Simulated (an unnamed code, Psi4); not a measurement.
# How long does MP2 take for C2H3BF?

C2H3BF (SMILES C=[C]BF) has 7 atoms, and is taken here as neutral and with spin multiplicity 2. A run at the MP2/def2-TZVPP level (166 basis functions) took 4.8 s in the unnamed code, on 1 thread of an Arm Neoverse V1.

Neighbour distances include: B–F 1.34 Å, C–C 1.28 Å, B–C 1.48 Å, C–H 1.08 to 1.09 Å. Single points, run with Psi4 1.11. Settings: unrestricted.

| Method | Basis | Energy (hartree) | Correlation energy (hartree) | Dipole (D) | Notes |
| --- | --- | --- | --- | --- | --- |
| PBE | def2-SVPD (107 functions) | −202.28592 | – | 2.27 | also forces |
| TPSS | def2-SVPD (107 functions) | −202.56252 | – | 2.20 | also forces |
| HF | def2-SVPD (107 functions) | −201.44046 | – | 2.13 | also forces |
| B3LYP | 6-31G* (66 functions) | −202.67567 | – | 1.97 | Cartesian functions |
| TPSSh | def2-SVPD (107 functions) | −202.54067 | – | 2.20 | also forces |
| ωB97M-V | def2-SVPD (107 functions) | −202.44915 | – | 2.27 |  |
| B2PLYP | def2-SVPD (107 functions) | −202.34134 | – | – | 4 frozen orbitals; density fitting for correlation |
| MP2 | def2-SVPD (107 functions) | −201.95204 | −0.51157 | – | 4 frozen orbitals |

No ratio to PBE/def2-SVPD is drawn for the higher levels, since the runs differ in hardware or settings.

Another geometry was used too. Neighbour distances include: B–F 1.34 Å, C–C 1.30 Å, B–C 1.50 Å, C–H 1.09 Å. Single points, computed with the unnamed code. Settings: unrestricted. Each run used 1 thread of an Arm Neoverse V1.

| Method | Basis | Energy (hartree) | Correlation energy (hartree) | Dipole (D) | Wall time | Notes |
| --- | --- | --- | --- | --- | --- | --- |
| PBE0 | def2-TZVPD (178 functions) | −202.52538 | – | 2.13 | 9.3 s | also forces |
| MP2 | def2-TZVPP (166 functions) | −202.29682 | −0.62091 | – | 4.8 s | 4 frozen orbitals |
| CCSD(T) | def2-SVP (71 functions) | −201.98287 | −0.54726 | – | 11 s | 4 frozen orbitals |

No ratio to PBE0/def2-TZVPD is drawn for MP2/def2-TZVPP or CCSD(T)/def2-SVP, since the runs differ in settings. ⟨S²⟩ of the unrestricted determinant reaches 0.92, against 0.75 for a pure spin state.

The MP2/def2-TZVPP run was launched with `dft run input.yaml --threads 1 --pin off --max-ram 2610MiB --events-out events.jsonl --progress --plain --runs-dir runs`.

Times are wall-clock times, each measured once on a host shared with other jobs, which makes it rough. The times of the unnamed code are those of a development build of December 2026. Unless noted, its times include a search for a lower state from other starts. The results hold for the settings shown, and need not be converged.
